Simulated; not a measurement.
# What PBE and CCSD(T) cost for CH3AlClSi

CH3AlClSi has 7 atoms, and is taken here with a charge of +1 and with spin multiplicity 1. A run at the CCSD(T)/def2-TZVPP level (199 basis functions) needed 49 s, on 2 threads of an Arm Neoverse V1. Every run below took under a minute.

Neighbour distances include: Si–Cl 2.12 Å, Al–Cl 2.44 Å, Al–Si 2.70 Å, Si–C 1.69 Å. Single points, run with an electronic-structure code. Settings: def2-TZVPP (199 functions). Each one ran with 2 threads of an Arm Neoverse V1.

| Method | Energy (hartree) | Correlation energy (hartree) | HOMO–LUMO gap (eV) | Wall time | Notes |
| --- | --- | --- | --- | --- | --- |
| PBE-D4 | −1031.29200 | – | – | 2.6 s |  |
| r²SCAN-D4 | −1031.70651 | – | – | 5.5 s |  |
| B3LYP-D4 | −1031.87829 | – | – | 4.0 s |  |
| PBE0-D4 | −1031.38066 | – | 5.37 | 5.5 s |  |
| ωB97M-V | −1031.73779 | – | – | 13 s |  |
| CCSD(T) | −1030.35144 | −0.58738 | – | 49 s | 16 frozen orbitals |

On like hardware and at like settings, r²SCAN-D4 took about 2.2 times as long as PBE-D4, ωB97M-V about 5.1 times and CCSD(T) about 19 times.

The CCSD(T) run was launched with `dft run in.yaml --threads 2 --pin off --events-out ev --progress --plain --max-ram 4352MiB`.

Times are wall-clock times, each measured once on a shared host, where other jobs can slow it. The program was a development build of December 2026, and later builds may differ in speed. Unless noted, its times include a search for a lower state from other starts. Results belong to these settings; their convergence is not shown here.
